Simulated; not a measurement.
# InSi2H7O3: results and run times by method

InSi2H7O3 has 13 atoms, and is taken here as neutral and with spin multiplicity 1. A run at the CCSD(T)/def2-SVP level (139 basis functions) needed 41 s, on 2 threads of an Arm Neoverse V2. Every run below took under a minute.

Neighbour distances include: In–O 2.06 to 2.38 Å, Si–O 1.62 to 1.72 Å, In–H 1.71 to 1.72 Å, Si–H 1.48 to 1.49 Å. Single points, computed with an electronic-structure code. Settings: core potential. Each run used 2 threads of an Arm Neoverse V2.

| Method | Basis | Energy (hartree) | Correlation energy (hartree) | HOMO–LUMO gap (eV) | Dipole (D) | Wall time | Notes |
| --- | --- | --- | --- | --- | --- | --- | --- |
| PBE0 | def2-SVPD (205 functions) | −998.34839 | – | 6.85 | 3.14 | 10 s | also forces |
| MP2 | def2-TZVPP (325 functions) | −997.33987 | −1.25071 | – | – | 14 s | 17 frozen orbitals |
| CCSD(T) | def2-SVP (139 functions) | −996.48864 | −0.91582 | – | – | 41 s | 17 frozen orbitals |

No ratio to PBE0/def2-SVPD is drawn for MP2/def2-TZVPP or CCSD(T)/def2-SVP, since the runs differ in settings.

Another geometry was used too. Neighbour distances include: In–O 2.01 to 2.36 Å, Si–O 1.58 to 1.69 Å, In–H 1.69 Å, Si–H 1.46 Å. Single point, run with an electronic-structure code. Settings: def2-SVP (139 functions); no search from other starts; core potential. r²SCAN-D4 took 6.0 s on 2 threads of an Arm Neoverse N1. Result: energy −998.71845 hartree, HOMO–LUMO gap 5.55 eV.

The CCSD(T)/def2-SVP run was launched with `dft run input.yaml --threads 2 --pin off --max-ram 6090MiB --events-out events.jsonl --progress --plain --runs-dir runs`.

Times are wall-clock times, each measured once on a host shared with other jobs, which makes it rough. The times of the program are those of a development build of December 2026. Unless noted, its times include a search for a lower state from other starts. The results hold for the settings shown, and need not be converged.
